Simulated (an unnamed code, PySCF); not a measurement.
# How long does CCSD(T) take for CH9ClOSi3?

CH9ClOSi3 (SMILES [SiH3]C[SiH](Cl)O[SiH3]) has 15 atoms, and is taken here as neutral and with spin multiplicity 1. A run at the CCSD(T)/def2-SVP level (145 basis functions) took 18 s in the unnamed code, on 4 threads of an Arm Neoverse V2.

Neighbour distances include: Si–Cl 2.01 Å, Si–O 1.61 to 1.62 Å, Si–C 1.89 to 1.90 Å, Si–H 1.46 to 1.47 Å. NMR calculations, run with PySCF 2.14.0 (with in-house routines). Settings: pcSseg-1 (175 functions); density fitting. Each run used 1 thread of an Arm Neoverse V1.

| Method | Mean C shielding (ppm) | Mean H shielding (ppm) | HOMO–LUMO gap (eV) | Notes |
| --- | --- | --- | --- | --- |
| revPBE | 181.4 | 27.97 | 6.49 | also field gradients |
| PBE0 | 186.4 | 28.01 | 8.59 | also field gradients |
| ωB97X-D | 187.1 | 28.20 | 12.24 |  |

No ratio to revPBE is drawn for PBE0 or ωB97X-D, since the runs differ in settings.

Another geometry was used too. Neighbour distances include: Si–Cl 2.08 Å, Si–O 1.64 to 1.66 Å, Si–C 1.86 to 1.89 Å, Si–H 1.48 to 1.50 Å. Single points, run with the unnamed code. Hardware for each run: 4 threads of an Arm Neoverse V2.

| Method | Basis | Energy (hartree) | Correlation energy (hartree) | Wall time | Notes |
| --- | --- | --- | --- | --- | --- |
| MP2 | def2-TZVPP (356 functions) | −1445.50698 | −0.97265 | 9.0 s | 22 frozen orbitals |
| CCSD(T) | def2-SVP (145 functions) | −1444.77318 | −0.85518 | 18 s | 22 frozen orbitals |

No ratio is drawn from the two times, since the runs differ in settings.

Neighbour distances include: Si–Cl 2.01 Å, Si–O 1.61 to 1.62 Å, Si–C 1.89 to 1.90 Å, Si–H 1.46 to 1.47 Å. Single point, run with the unnamed code. Settings: def2-SVP (145 functions); no search from other starts. r²SCAN-D4 took 1.9 s on 4 threads of an Arm Neoverse V2. Result: energy −1446.87856 hartree.

The CCSD(T)/def2-SVP run was launched with `dft run input.yaml --threads 4 --pin off --max-ram 7830MiB --events-out events.jsonl --progress --plain --runs-dir runs`.

Each time is the wall time of a single run on a host shared with other jobs, which makes it rough. The times of the unnamed code are those of a development build of December 2026. Unless noted, its times include a search for a lower state from other starts. The results hold for the settings shown, and need not be converged.
